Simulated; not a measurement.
# C2HBeO at 3 levels of theory: results, times and hardware

C2HBeO (SMILES [BeH][C]=C=O) has 5 atoms, and is taken here as neutral and with spin multiplicity 2. A run at the CCSD(T)/def2-TZVP level (118 basis functions) needed 49 s, on 1 thread of an AMD EPYC (Zen 3). Every run below took under a minute.

Neighbour distances: C–O 1.18 Å, C–C 1.27 Å, Be–C 1.65 Å, Be–H 1.27 Å. Single points, run with an electronic-structure code. Settings: unrestricted. Each one ran with 1 thread of an AMD EPYC (Zen 3).

| Method | Basis | Energy (hartree) | Wall time | Notes |
| --- | --- | --- | --- | --- |
| r²SCAN-D4 | def2-SVP (56 functions) | −166.47177 | 15 s | no search from other starts |
| HF | STO-3G (21 functions) | −163.57510 | 8.2 s |  |

No cost ratio is given, since the runs differ in settings. ⟨S²⟩ of the unrestricted determinant reaches 0.95, against 0.75 for a pure spin state. A busy host probably lengthened the run of HF/STO-3G.

Another geometry was used too. Neighbour distances: C–O 1.19 Å, C–C 1.30 Å, Be–C 1.62 Å, Be–H 1.33 Å. Single point, computed with an electronic-structure code. Settings: def2-TZVP (118 functions); unrestricted. CCSD(T) (3 frozen orbitals) took 49 s on 1 thread of an AMD EPYC (Zen 3). Result: energy −166.42002 hartree, correlation energy −0.60757 hartree.

The CCSD(T)/def2-TZVP run was launched with `dft run input.yaml --threads 1 --pin off --max-ram 2610MiB --events-out events.jsonl --progress --plain --runs-dir runs`.

Each time is the wall time of a single run on a shared host, where other jobs can slow it. The program was a development build of December 2026, and later builds may differ in speed. Unless noted, its times include a search for a lower state from other starts. Results belong to these settings; their convergence is not shown here.
